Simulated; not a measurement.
# Timings for Ga2O3: PBEsol and PBE0

The system is a periodic cell of composition Ga2O3. A run at the PBE0 level (120 atoms, 1×1×1 k mesh) needed 28 min, on 7 threads of an Arm Neoverse V2.

Cell: 120 atoms, space group P1, edges of 10.000, 10.000 and 13.448 Å, angles of 90°, 90° and 120°, 9.71 Å³ per atom. Single points with forces, populations and analysis of states, computed with an electronic-structure code. Settings: plane waves to 420 eV with PAW; a 1×1×1 k mesh; no spin polarisation. Hardware for each run: 7 threads of an Arm Neoverse V2.

| Method | Gap (eV) | Largest force (eV/Å) | Wall time | Notes |
| --- | --- | --- | --- | --- |
| PBEsol | 2.53 | 2.305 | 79 s | also stress |
| PBE0 | 5.09 | 2.464 | 28 min |  |

No ratio is drawn from the two times, since the runs differ in settings. The gap is 2.56 eV wider with PBE0 than with PBEsol. The forces show that the atoms are well away from equilibrium.

The PBE0 run was launched with `dft run in.yaml --threads 7 --pin off --max-ram 26600MiB --runs-dir r --events-out ev --progress --plain`.

Each time is the wall time of a single run on a shared host, where other jobs can slow it. The program was a development build of December 2026, and later builds may differ in speed. Gaps are read on the k mesh, which can miss the band edges. The 1×1×1 mesh is coarse, and a denser one would cost more. Results belong to these settings; their convergence is not shown here.
